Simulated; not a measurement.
# What r²SCAN and CCSD(T) cost for C5H3ClN2O

C5H3ClN2O (SMILES O=Cc1nccnc1Cl) has 12 atoms, and is taken here as neutral and with spin multiplicity 1. A run at the CCSD(T)/def2-SVP level (145 basis functions) needed 40 s, on 4 threads of an Arm Neoverse V1.

Neighbour distances include: C–Cl 1.73 Å, C–O 1.20 Å, C–N 1.32 to 1.34 Å, C–C 1.40 to 1.50 Å. Single points, computed with an electronic-structure code. Each run used 4 threads of an Arm Neoverse V1.
- MP2 (def2-TZVPP, 332 functions; 13 frozen orbitals): 13 s; energy −836.04298 hartree, correlation energy −1.57726 hartree
- CCSD(T) (def2-SVP, 145 functions; 13 frozen orbitals): 40 s; energy −835.23528 hartree, correlation energy −1.35698 hartree

No ratio is drawn from the two times, since the runs differ in settings.

Another geometry was used too. Neighbour distances include: C–Cl 1.70 Å, C–O 1.20 Å, C–N 1.32 to 1.33 Å, C–C 1.39 to 1.48 Å. Single point, run with an electronic-structure code. Settings: def2-SVP (145 functions); no search from other starts. r²SCAN-D4 took 6.3 s on 2 threads of an Intel Xeon at 2.5 GHz (Skylake/Cascade Lake). Result: energy −836.58012 hartree, HOMO–LUMO gap 2.75 eV.

The CCSD(T)/def2-SVP run was launched with `dft run input.yaml --threads 4 --pin off --max-ram 7830MiB --events-out events.jsonl --progress --plain --runs-dir runs`.

Times are wall-clock times, each measured once on a host shared with other jobs, which makes it rough. The program was a development build of December 2026, and later builds may differ in speed. Unless noted, its times include a search for a lower state from other starts. Results belong to these settings; their convergence is not shown here.
